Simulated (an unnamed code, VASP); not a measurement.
What r²SCAN cost for BeSnP2

The system is a crystal of composition BeSnP2. A relaxation of cell and atoms at the r²SCAN+rVV10 level (8 atoms, 12×12×2 k mesh) finished in 55 s in the unnamed code, on 4 threads of an Intel Xeon Platinum 8488C (Sapphire Rapids).

Starting cell: 8 atoms, space group P6_3/mmc, edges of 3.339, 3.339 and 14.269 Å, angles of 90°, 90° and 120°, 17.22 Å³ per atom. Relaxation of cell and atoms, computed with the unnamed code. Settings: plane waves to 500 eV with PAW; a 12×12×2 k mesh; no spin polarisation. r²SCAN+rVV10 took 55 s on 4 threads of an Intel Xeon Platinum 8488C (Sapphire Rapids). Result: relaxed volume 17.82 Å³/atom, no gap.

Starting cell: 8 atoms, space group P1, edges of 3.357, 3.302 and 14.279 Å, angles of 88.4°, 91.1° and 119.8°, 17.17 Å³ per atom. Relaxation of cell and atoms, computed with VASP 6.6.1. Settings: plane waves to 600 eV with PAW (Be, P, Sn_d); a 6×6×2 k mesh; no spin polarisation; PBEsol. Result: relaxed volume 17.28 Å³/atom, no gap.

The r²SCAN+rVV10 run was launched with:
    dft run input.yaml --threads 4 --pin off --max-ram 4608MiB --backend cpu --events-out ev --progress --plain --runs-dir out

Times are wall-clock times, each measured once on a shared host, where other jobs can slow it. The unnamed code was a development build of December 2026, and later builds may differ in speed. The results hold for the settings shown, and need not be converged.
